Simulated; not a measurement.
How long does PBE0 take for ZrBr3F?

ZrBr3F (SMILES [F][Zr]([Br])([Br])[Br]) has 5 atoms, and is taken here as neutral and with spin multiplicity 3, which need not be its ground state. A run at the PBE0/def2-TZVPD level (251 basis functions) took 6.2 min, on 2 threads of an Intel Xeon Platinum 8259CL (Cascade Lake). Every run below took under ten minutes.

Neighbour distances: Zr–Br 2.48 Å, Zr–F 1.88 Å. Single point, computed with an electronic-structure code. Settings: def2-TZVPD (251 functions); unrestricted; core potential. PBE0 took 6.2 min on 2 threads of an Intel Xeon Platinum 8259CL (Cascade Lake). Result: energy −7868.56978 hartree.

Another geometry was used too. Neighbour distances: Zr–Br 2.48 Å, Zr–F 1.83 Å. Single point, computed with an electronic-structure code. Settings: def2-SVP (141 functions); unrestricted; no search from other starts; core potential. r²SCAN-D4 took 18 s on 2 threads of an Intel Xeon Platinum 8259CL (Cascade Lake). Result: energy −7868.46940 hartree.

The PBE0/def2-TZVPD run was launched with:
    dft run input.yaml --threads 2 --pin off --max-ram 6090MiB --events-out events.jsonl --progress --plain --runs-dir runs

Times are wall-clock times, each measured once on a host shared with other jobs, which makes it rough. The times of the program are those of a development build of December 2026. Unless noted, its times include a search for a lower state from other starts. The results hold for the settings shown, and need not be converged.
